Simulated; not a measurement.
# The cost of calculations on BH3BrCl

BH3BrCl has 6 atoms, and is taken here as neutral and with spin multiplicity 1. A geometry optimisation at the PBE0-D4/def2-TZVP level (134 basis functions) needed 19 s, on 4 threads of an Arm Neoverse V2. Every run below took under a minute.

Neighbour distances at the start: B–Br 2.00 Å, B–Cl 1.72 Å, B–H 1.18 Å, H–H 0.71 Å. No bond of normal length joins BHBrCl and H2, which come within 2.33 Å. Geometry optimisation, run with an electronic-structure code. Settings: def2-TZVP (134 functions). PBE0-D4 took 19 s on 4 threads of an Arm Neoverse V2. Result: energy −3060.58024 hartree, dipole 0.44 D.

Neighbour distances at the start: B–Br 2.00 Å, B–Cl 1.74 Å, B–H 1.21 Å, H–H 0.72 Å. No bond of normal length joins BHBrCl and H2, which come within 2.33 Å. Geometry optimisation, computed with an electronic-structure code. Settings: def2-SVP (79 functions). PBE took 25 s on 1 thread of an Intel Xeon Platinum 8259CL (Cascade Lake). Result: energy −3059.93954 hartree, dipole 0.22 D.

The PBE0-D4/def2-TZVP run was launched with `dft run input.yaml --threads 4 --pin off --max-ram 5120MiB --backend cpu --events-out ev --progress --plain --runs-dir out`.

Times are wall-clock times, each measured once on a host shared with other jobs, which makes it rough. The program was a development build of December 2026, and later builds may differ in speed. Unless noted, its times include a search for a lower state from other starts. Results belong to these settings; their convergence is not shown here.
